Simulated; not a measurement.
# The cost of calculations on Pb3

Pb3 has 3 atoms, and is taken here as neutral and with spin multiplicity 1. A run at the CCSD(T)/def2-TZVPP level (150 basis functions) needed 41 s, on 4 threads of an Arm Neoverse V2, building on an earlier run.

Neighbour distances: Pb–Pb 2.87 to 3.63 Å. Single points, computed with an electronic-structure code. Settings: no search from other starts; core potential; started from an earlier run. Each one ran with 4 threads of an Arm Neoverse V2.

| Method | Basis | Energy (hartree) | Correlation energy (hartree) | HOMO–LUMO gap (eV) | Wall time | Notes |
| --- | --- | --- | --- | --- | --- | --- |
| PBE-D4 | def2-TZVP (150 functions) | −578.78596 | – | 0.70 | 1.2 s |  |
| r²SCAN-D4 | def2-TZVP (150 functions) | −578.94408 | – | 0.86 | 2.7 s |  |
| CAM-B3LYP-D4 | def2-TZVP (150 functions) | −578.56288 | – | 3.41 | 2.6 s |  |
| HSE06-D4 | def2-TZVP (150 functions) | −578.67761 | – | 1.10 | 1.8 s |  |
| PBE0-D4 | def2-TZVP (150 functions) | −578.67789 | – | 1.80 | 1.9 s |  |
| B2PLYP | def2-TZVP (150 functions) | −578.00560 | – | – | 3.4 s | 12 frozen orbitals |
| MP2 | def2-TZVP (150 functions) | −576.74179 | −1.20901 | – | 3.1 s | 12 frozen orbitals |
| RPA@PBE | def2-TZVP (150 functions) | −576.96006 | −1.48205 | – | 7.5 s | 12 frozen orbitals |
| CCSD(T) | def2-TZVPP (150 functions) | −576.67452 | −1.14173 | – | 41 s | 12 frozen orbitals |

No ratio to PBE-D4/def2-TZVP is drawn for the higher levels, because of different settings or a start from an earlier run.

The CCSD(T)/def2-TZVPP run was launched with `dft run in.yaml --threads 4 --pin off --events-out ev --progress --plain --max-ram 3916MiB`.

Times are wall-clock times, each measured once on a host shared with other jobs, which makes it rough. The program was a development build of December 2026, and later builds may differ in speed. Results belong to these settings; their convergence is not shown here.
